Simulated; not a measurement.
The cost of calculations on Na3FeF6

The system is a crystal of composition Na3FeF6. A run at the r²SCAN level (20 atoms, 5×4×3 k mesh) needed 50 s, on 8 threads of an Arm Neoverse V2. Every run below took under five minutes.

Cell: 20 atoms, space group P2_1/c, edges of 5.428, 5.707 and 9.486 Å, angles of 90°, 124.2° and 90°, 12.16 Å³ per atom. Single points with forces, stress and field gradients, computed with an electronic-structure code. Settings: a 5×4×3 k mesh; spin-polarised. Each run used 8 threads of an Arm Neoverse V2.

Method  Basis                            Gap (eV)  Pressure (GPa)  Largest force (eV/Å)  Net moment (μB)  Wall time  Notes
LDA+U   PAW (an earlier set), 420 eV     3.16      −2.8            0.139                 10.00            20 s       U = 4 eV on Fe; also populations
PBEsol  PAW with unfrozen cores, 480 eV  1.53      1.6             0.055                 10.00            1.7 min
r²SCAN  PAW (an earlier set), 500 eV     2.84      0.6             –                     10.00            50 s       also populations and fields on a grid

No ratio to LDA+U is drawn for r²SCAN, since the runs differ in settings.

The r²SCAN run was launched with:
    dft run input.yaml --threads 8 --pin off --max-ram 18432MiB --backend cpu --events-out ev --progress --plain --runs-dir out

Times are wall-clock times, each measured once on a shared host, where other jobs can slow it. The program was a development build of December 2026, and later builds may differ in speed. With spin, its times can include a search for a lower state. Gaps are read on the k mesh, which can miss the band edges. Some runs may not have reached the lowest state. Results belong to these settings; their convergence is not shown here.
